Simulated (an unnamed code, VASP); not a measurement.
# YBiCl6: results and run times by method

The system is a crystal of composition YBiCl6. A relaxation of cell and atoms at the r²SCAN+rVV10 level (8 atoms, 6×6×4 k mesh) took 41 s in the unnamed code, on 4 threads of an Arm Neoverse V1.

Starting cell: 8 atoms, space group P4/mmm, edges of 4.345, 4.345 and 8.683 Å, angles of 90°, 20.49 Å³ per atom. Relaxation of cell and atoms, computed with the unnamed code. Settings: plane waves to 500 eV with PAW; a 6×6×4 k mesh; no spin polarisation. r²SCAN+rVV10 took 41 s on 4 threads of an Arm Neoverse V1. Result: relaxed volume 21.04 Å³/atom, gap 0.63 eV.

The cell is the same as at the start above. Single point with forces and stress, run with VASP 6.6.1. Settings: plane waves to 500 eV with PAW (Bi_d, Cl, Y_sv); a 4×4×2 k mesh; no spin polarisation; PBEsol. Result: gap 0.33 eV, pressure −0.1 GPa.

The r²SCAN+rVV10 run was launched with `dft run input.yaml --threads 4 --pin off --max-ram 4608MiB --backend cpu --events-out ev --progress --plain --runs-dir out`.

Each time is the wall time of a single run on a shared host, where other jobs can slow it. The unnamed code was a development build of December 2026, and later builds may differ in speed. Gaps are read on the k mesh, which can miss the band edges. Results belong to these settings; their convergence is not shown here.
